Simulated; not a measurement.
# How long does PBE0 take for C4H9F3Ge?

C4H9F3Ge has 17 atoms, and is taken here with a charge of −1 and with spin multiplicity 2. A run at the PBE0-D4/def2-SVP level (175 basis functions) took 14 s, on 4 threads of an Intel Xeon at 2.5 GHz.

Neighbour distances: Ge–C 1.95 to 2.00 Å, C–F 1.35 Å, C–H 1.10 Å. Single points, computed with an electronic-structure code. Settings: def2-SVP (175 functions); unrestricted; no search from other starts. Each one ran with 4 threads of an Intel Xeon at 2.5 GHz.
- PBE-D4 (started from an earlier run): 7.5 s; energy −2532.90391 hartree
- PBE0-D4: 14 s; energy −2532.97946 hartree
- ωB97X-V (started from an earlier run): 31 s; energy −2533.35389 hartree

No ratio to PBE-D4 is drawn for PBE0-D4 or ωB97X-V, because of different settings or a start from an earlier run. The highest filled level lies above zero in at least one run, where the extra charge is then held only by the finite basis.

The PBE0-D4 run was launched with `dft run in.yaml --threads 4 --pin off --events-out ev --progress --plain --max-ram 4787MiB`.

Each time is the wall time of a single run on a shared host, where other jobs can slow it. The program was a development build of December 2026, and later builds may differ in speed. The results hold for the settings shown, and need not be converged.
